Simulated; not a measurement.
# Ag3H4: results and run times by method

Ag3H4 has 7 atoms, and is taken here as neutral and with spin multiplicity 2. A run at the CCSD(T)/def2-SVP level (113 basis functions) needed 4.7 min, on 4 threads of an Arm Neoverse N1, building on an earlier run. Every run below took under five minutes.

Neighbour distances: Ag–Ag 2.69 to 2.86 Å, Ag–H 1.75 to 2.16 Å, H–H 0.77 Å. Single points, run with an electronic-structure code. Settings: unrestricted; no search from other starts; core potential; started from an earlier run. Each one ran with 4 threads of an Arm Neoverse N1.

| Method | Basis | Energy (hartree) | Correlation energy (hartree) | Dipole (D) | Wall time | Notes |
| --- | --- | --- | --- | --- | --- | --- |
| BLYP-D4 | def2-TZVP (144 functions) | −443.26316 | – | – | 5.0 s |  |
| PBE-D4 | def2-TZVP (144 functions) | −443.39485 | – | 2.45 | 5.5 s | also forces |
| r²SCAN-D4 | def2-TZVP (144 functions) | −443.50991 | – | – | 12 s |  |
| HF | def2-TZVP (144 functions) | −440.61871 | – | – | 3.2 s |  |
| BHLYP-D4 | def2-TZVP (144 functions) | −443.05347 | – | – | 8.0 s |  |
| PBE0-D4 | def2-TZVP (144 functions) | −443.33476 | – | – | 6.0 s |  |
| r²SCANh-D4 | def2-TZVP (144 functions) | −443.45783 | – | – | 14 s |  |
| PBE-QIDH | def2-TZVP (144 functions) | −442.94354 | – | – | 11 s | no frozen orbitals |
| MP2 | def2-TZVP (144 functions) | −442.13484 | −1.51613 | – | 4.6 s | no frozen orbitals |
| RPA@PBE | def2-TZVP (144 functions) | −442.56607 | −2.03230 | – | 11 s | no frozen orbitals |
| CCSD(T) | def2-SVP (113 functions) | −441.62577 | −1.11193 | – | 4.7 min | no frozen orbitals |

No ratio to PBE-D4/def2-TZVP is drawn for the higher levels, since the runs differ in settings.

The CCSD(T)/def2-SVP run was launched with `dft run in.yaml --threads 4 --pin off --events-out ev --progress --plain --max-ram 3916MiB`.

Each time is the wall time of a single run on a host shared with other jobs, which makes it rough. The times of the program are those of a development build of December 2026. Results belong to these settings; their convergence is not shown here.
